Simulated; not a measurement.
# CH11OPSi3: results and run times by method

CH11OPSi3 (SMILES C[SiH2][SiH2]O[SiH2]P) has 17 atoms, and is taken here as neutral and with spin multiplicity 1. A run at the CCSD(T)/def2-SVP level (155 basis functions) needed 28 s, on 4 threads of an Arm Neoverse V1. Every run below took under a minute.

Neighbour distances include: Si–P 2.26 Å, Si–Si 2.35 Å, Si–O 1.66 to 1.67 Å, Si–C 1.89 Å. Single points, run with an electronic-structure code. Hardware for each run: 4 threads of an Arm Neoverse V1.

| Method | Basis | Energy (hartree) | Correlation energy (hartree) | Wall time | Notes |
| --- | --- | --- | --- | --- | --- |
| MP2 | def2-TZVPP (384 functions) | −1327.81184 | −0.94469 | 13 s | 22 frozen orbitals |
| CCSD(T) | def2-SVP (155 functions) | −1327.15654 | −0.86482 | 28 s | 22 frozen orbitals |

No ratio is drawn from the two times, since the runs differ in settings.

Another geometry was used too. Neighbour distances include: Si–P 2.25 Å, Si–Si 2.31 Å, Si–O 1.61 to 1.64 Å, Si–C 1.90 Å. Single point, run with an electronic-structure code. Settings: def2-SVP (155 functions); no search from other starts. r²SCAN-D4 took 2.3 s on 4 threads of an Arm Neoverse V1. Result: energy −1329.21178 hartree.

The CCSD(T)/def2-SVP run was launched with `dft run input.yaml --threads 4 --pin off --max-ram 7830MiB --events-out events.jsonl --progress --plain --runs-dir runs`.

Times are wall-clock times, each measured once on a host shared with other jobs, which makes it rough. The times of the program are those of a development build of December 2026. Unless noted, its times include a search for a lower state from other starts. Results belong to these settings; their convergence is not shown here.
